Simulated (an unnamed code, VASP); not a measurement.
Timings for Sr2ZrGeO6: PBE, HSE06 and more

The system is a crystal of composition Sr2ZrGeO6. A run at the HSE06 level (10 atoms, 4×4×2 k mesh) finished in 49 s in the unnamed code, on 4 threads of an Intel Xeon Platinum 8488C (Sapphire Rapids).

Cell: 10 atoms, space group P4/mmm, edges of 4.036, 4.036 and 7.815 Å, angles of 90°, 12.73 Å³ per atom. Single points with forces, stress and bands on a path, computed with the unnamed code. Settings: no spin polarisation. Each run used 4 threads of an Intel Xeon Platinum 8488C (Sapphire Rapids).

Method  Basis        k mesh  Gap (eV)  Pressure (GPa)  Largest force (eV/Å)  Wall time  Notes
PBE     PAW, 420 eV  6×6×4   2.28      4.5             0.387                 5.4 s
r²SCAN  PAW, 500 eV  6×6×4   2.88      0.0             0.002                 5.7 s
HSE06   PAW, 420 eV  4×4×2   3.94      −1.1            0.055                 49 s       also fields on a grid
PBE0    PAW, 420 eV  4×4×2   4.68      −1.1            0.054                 51 s

No ratio to PBE is drawn for r²SCAN, HSE06 or PBE0, since the runs differ in settings.

Starting cell: 10 atoms, space group P4/mmm, edges of 4.073, 4.073 and 7.886 Å, angles of 90°, 13.08 Å³ per atom. Relaxations of cell and atoms, computed with VASP 6.6.1. Settings: a 6×6×4 k mesh; no spin polarisation.

Method  Basis                                Relaxed volume (Å³/atom)  Gap (eV)
PBEsol  PAW (Ge_d, O, Sr_sv, Zr_sv), 600 eV  12.66                     2.20
r²SCAN  PAW (Ge_d, O, Sr_sv, Zr_sv), 660 eV  12.76                     2.80

r²SCAN includes a first relaxation with PBE.

The HSE06 run was launched with:
    dft run input.yaml --threads 4 --pin off --max-ram 6451MiB --backend cpu --events-out ev --progress --plain --runs-dir out

Each time is the wall time of a single run on a shared host, where other jobs can slow it. The times of the unnamed code are those of a development build of December 2026. Gaps are read on the k mesh, which can miss the band edges. The results hold for the settings shown, and need not be converged.
